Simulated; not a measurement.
# C3H7GaN2: results and run times by method

C3H7GaN2 has 13 atoms, and is taken here as neutral and with spin multiplicity 1. A run at the CCSD(T)/def2-SVP level (137 basis functions) finished in 39 s, on 2 threads of an AMD EPYC 7R43 (Zen 3). Every run below took under a minute.

Neighbour distances include: Ga–N 1.80 to 1.83 Å, Ga–C 1.94 Å, C–N 1.20 Å, C–C 1.33 Å. Single points, computed with an electronic-structure code. Each one ran with 2 threads of an AMD EPYC 7R43 (Zen 3).
- MP2 (def2-TZVPP, 301 functions; 14 frozen orbitals): 11 s; energy −2151.05190 hartree, correlation energy −1.12650 hartree
- CCSD(T) (def2-SVP, 137 functions; 14 frozen orbitals): 39 s; energy −2150.42495 hartree, correlation energy −1.01187 hartree

No cost ratio is given, since the runs differ in settings.

Another geometry was used too. Neighbour distances include: Ga–N 1.82 to 1.86 Å, Ga–C 2.03 Å, C–N 1.21 Å, C–C 1.30 Å. Single point, computed with an electronic-structure code. Settings: def2-SVP (137 functions); no search from other starts. r²SCAN-D4 took 2.2 s on 2 threads of an AMD EPYC 7R43 (Zen 3). Result: energy −2152.33240 hartree, HOMO–LUMO gap 3.61 eV.

The CCSD(T)/def2-SVP run was launched with `dft run input.yaml --threads 2 --pin off --max-ram 5220MiB --events-out events.jsonl --progress --plain --runs-dir runs`.

Each time is the wall time of a single run on a host shared with other jobs, which makes it rough. The program was a development build of December 2026, and later builds may differ in speed. Unless noted, its times include a search for a lower state from other starts. Results belong to these settings; their convergence is not shown here.
